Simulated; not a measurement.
Timings for C6H5CuN2S: PBE, PBE-QIDH and more

C6H5CuN2S has 15 atoms, and is taken here with a charge of −1 and with spin multiplicity 2. A run at the PBE-QIDH/def2-SVP level (186 basis functions) took 19 s, on 4 threads of an Arm Neoverse V1, building on an earlier run. Every run below took under a minute.

Neighbour distances include: Cu–N 1.79 to 1.86 Å, C–S 1.60 Å, C–N 1.19 to 1.35 Å, C–C 1.39 to 1.40 Å. Single points, run with an electronic-structure code. Settings: def2-SVP (186 functions); unrestricted; no search from other starts. Hardware for each run: 4 threads of an Arm Neoverse V1.

Method    Energy (hartree)  Wall time  Notes
PBE-D4    −2378.53112       6.0 s      started from an earlier run
PBE0-D4   −2378.57698       10 s
PBE-QIDH  −2377.98496       19 s       22 frozen orbitals; started from an earlier run

No ratio to PBE-D4 is drawn for PBE0-D4 or PBE-QIDH, because of different settings or a start from an earlier run. The highest filled level lies above zero in at least one run, where the extra charge is then held only by the finite basis.

The PBE-QIDH run was launched with:
    dft run in.yaml --threads 4 --pin off --events-out ev --progress --plain --max-ram 4787MiB

Each time is the wall time of a single run on a shared host, where other jobs can slow it. The program was a development build of December 2026, and later builds may differ in speed. The results hold for the settings shown, and need not be converged.
